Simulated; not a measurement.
# CH3FNO at 4 levels of theory: results, times and hardware

CH3FNO (SMILES [O-]NCF) has 7 atoms, and is taken here with a charge of −1 and with spin multiplicity 1. A run at the CCSD(T)/def2-SVPD level (110 basis functions) finished in 8.4 s, on 2 threads of an Arm Neoverse V2. Every run below took under ten seconds.

Neighbour distances include: C–F 1.44 Å, N–O 1.43 Å, C–N 1.42 Å, N–H 1.03 Å. Single points, run with an electronic-structure code. Each one ran with 2 threads of an Arm Neoverse V2.

| Method | Basis | Energy (hartree) | Correlation energy (hartree) | HOMO–LUMO gap (eV) | Wall time | Notes |
| --- | --- | --- | --- | --- | --- | --- |
| PBE0 | def2-TZVPD (181 functions) | −269.49122 | – | 3.41 | 2.3 s | also forces |
| MP2 | def2-TZVPPD (205 functions) | −269.26715 | −0.89558 | – | 2.3 s | 4 frozen orbitals |
| CCSD(T) | def2-SVPD (110 functions) | −268.84144 | −0.77936 | – | 8.4 s | 4 frozen orbitals |

No ratio to PBE0/def2-TZVPD is drawn for MP2/def2-TZVPPD or CCSD(T)/def2-SVPD, since the runs differ in settings. The highest filled level lies above zero in at least one run, where the extra charge is then held only by the finite basis.

Another geometry was used too. Neighbour distances include: C–F 1.42 Å, N–O 1.42 Å, C–N 1.42 Å, N–H 1.03 Å. Single point, computed with an electronic-structure code. Settings: def2-SVPD (110 functions); no search from other starts. r²SCAN-D4 took 1.1 s on 2 threads of an Arm Neoverse V2. Result: energy −269.33948 hartree.

The CCSD(T)/def2-SVPD run was launched with `dft run input.yaml --threads 2 --pin off --max-ram 4350MiB --events-out events.jsonl --progress --plain --runs-dir runs`.

Each time is the wall time of a single run on a shared host, where other jobs can slow it. The program was a development build of December 2026, and later builds may differ in speed. Unless noted, its times include a search for a lower state from other starts. Results belong to these settings; their convergence is not shown here.
